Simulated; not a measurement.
The cost of calculations on Pd3

Pd3 has 3 atoms, and is taken here as neutral and with spin multiplicity 3, which need not be its ground state. A run at the RPA@PBE/def2-TZVP level (120 basis functions) finished in 15 s, on 4 threads of an Arm Neoverse V1, building on an earlier run. Every run below took under a minute.

Neighbour distances: Pd–Pd 2.52 to 2.55 Å. Single points, computed with an electronic-structure code. Settings: unrestricted. Each run used 4 threads of an Arm Neoverse V1.

Method      Basis                      Energy (hartree)  Correlation energy (hartree)  Wall time  Notes
BLYP-D4     def2-TZVP (120 functions)  −383.67082        –                             27 s       no search from other starts; core potential; started from an earlier run
PBE-D4      def2-TZVP (120 functions)  −383.80057        –                             14 s       no search from other starts; core potential; started from an earlier run
r²SCAN-D4   def2-TZVP (120 functions)  −383.85194        –                             47 s       no search from other starts; core potential; started from an earlier run
HF          STO-3G (81 functions)      −14668.05909      –                             18 s       no search from other starts
PBE0-D4     def2-TZVP (120 functions)  −383.67437        –                             29 s       core potential; started from an earlier run
r²SCANh-D4  def2-TZVP (120 functions)  −383.78273        –                             40 s       no search from other starts; core potential; started from an earlier run
PBE-QIDH    def2-TZVP (120 functions)  −383.27081        –                             21 s       no frozen orbitals; no search from other starts; core potential; started from an earlier run
RPA@PBE     def2-TZVP (120 functions)  −382.95543        −2.02600                      15 s       no frozen orbitals; no search from other starts; core potential; started from an earlier run

No ratio to PBE-D4/def2-TZVP is drawn for the higher levels, because of different settings or a start from an earlier run. ⟨S²⟩ of the unrestricted determinant reaches 5.76, against 2.00 for a pure spin state.

The RPA@PBE/def2-TZVP run was launched with:
    dft run in.yaml --threads 4 --pin off --events-out ev --progress --plain --max-ram 3916MiB

Times are wall-clock times, each measured once on a host shared with other jobs, which makes it rough. The times of the program are those of a development build of December 2026. Unless noted, its times include a search for a lower state from other starts. The results hold for the settings shown, and need not be converged.
